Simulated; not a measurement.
# What PBE and r²SCAN cost for BaVO3Cl

The system is a periodic cell of composition BaVO3Cl. A run at the r²SCAN level (24 atoms, 2×4×3 k mesh) finished in 2.4 min, on 1 thread of an Arm Neoverse V1. Every run below took under five minutes.

Cell: 24 atoms, space group Pnma, edges of 10.653, 5.349 and 7.544 Å, angles of 90°, 17.91 Å³ per atom. Single points with forces, stress, populations and field gradients, computed with an electronic-structure code. Settings: a 2×4×3 k mesh; no spin polarisation. Each run used 1 thread of an Arm Neoverse V1.

| Method | Basis | Gap (eV) | Pressure (GPa) | Largest force (eV/Å) | Wall time |
| --- | --- | --- | --- | --- | --- |
| PBE | PAW, 420 eV | 2.04 | −2.8 | 1.079 | 78 s |
| r²SCAN | PAW, 500 eV | 2.33 | −5.4 | 1.644 | 2.4 min |

No ratio is drawn from the two times, since the runs differ in settings. The forces show that the atoms are well away from equilibrium.

The r²SCAN run was launched with `dft run input.yaml --threads 1 --pin off --max-ram 2560MiB --backend cpu --events-out ev --progress --plain --runs-dir out`.

Each time is the wall time of a single run on a host shared with other jobs, which makes it rough. The times of the program are those of a development build of December 2026. Gaps are read on the k mesh, which can miss the band edges. The results hold for the settings shown, and need not be converged.
